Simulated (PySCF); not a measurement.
# The cost of calculations on CBF4

CBF4 (SMILES FB(F)[C](F)F) has 6 atoms, and is taken here as neutral and with spin multiplicity 2. A run at the B3LYP-D3(BJ)/def2-TZVP level (186 basis functions) took 11 s in PySCF, on 1 thread of an Arm Neoverse V2. Every run below took under a minute.

Neighbour distances: C–F 1.31 Å, B–F 1.32 Å, B–C 1.52 Å. Single points, run with PySCF 2.14.0 (with in-house routines). Settings: def2-TZVP (186 functions); unrestricted; density fitting. Each one ran with 1 thread of an Arm Neoverse V2.

| Method | Energy (hartree) | Dipole (D) | Wall time |
| --- | --- | --- | --- |
| r²SCAN-D3(BJ) | −462.41116 | 0.61 | 24 s |
| B3LYP-D3(BJ) | −462.61394 | 0.60 | 11 s |
| M06-2X | −462.44975 | 0.54 | 26 s |
| PBE0-D3(BJ) | −462.15135 | 0.61 | 10 s |

With matching settings and hardware, M06-2X took about 1.1 times as long as r²SCAN-D3(BJ). No ratio to r²SCAN-D3(BJ) is drawn for B3LYP-D3(BJ) or PBE0-D3(BJ), since the runs differ in settings.

Times are wall-clock times, each measured once on a shared host, where other jobs can slow it. The results hold for the settings shown, and need not be converged.
